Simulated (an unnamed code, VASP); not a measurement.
# Na2VCAsO7: results and run times by method

The system is a periodic cell of composition Na2VCAsO7. A run at the r²SCAN level (24 atoms, 6×5×4 k mesh) finished in 49 min in VASP, on one NVIDIA H100 GPU and 4 MPI ranks on an AMD EPYC 7R13 (Zen 3).

Cell: 24 atoms, space group P2_1/m, edges of 5.368, 6.761 and 9.205 Å, angles of 90°, 91.8° and 90°, 13.91 Å³ per atom. Single point with forces, stress and field gradients, computed with VASP 6.6.1. Settings: plane waves to 580 eV with PAW (As, C, Na_pv, O, V_sv); a 6×5×4 k mesh; no spin polarisation. r²SCAN took 49 min on one NVIDIA H100 GPU and 4 MPI ranks on an AMD EPYC 7R13 (Zen 3). Result: no gap, pressure −5.5 GPa, largest force 0.797 eV/Å.

The forces show that the atoms are well away from equilibrium. The time of r²SCAN includes a first step with PBE, which took 12 min. A busy host probably lengthened the run of r²SCAN.

The cell is the same as above. Single point with forces, stress, populations, fields on a grid and field gradients, run with the unnamed code. Settings: plane waves to 420 eV with PAW; a 6×5×4 k mesh; no spin polarisation; PBE. Result: no gap, pressure −1.9 GPa, largest force 1.093 eV/Å.

The forces show that the atoms are well away from equilibrium.

Each step of the r²SCAN run was launched with `mpirun -np 4 vasp_std > vasp.out`.

Each time is the wall time of a single run on a host shared with other jobs, which makes it rough. Other jobs may have used the GPU too. Results belong to these settings; their convergence is not shown here.
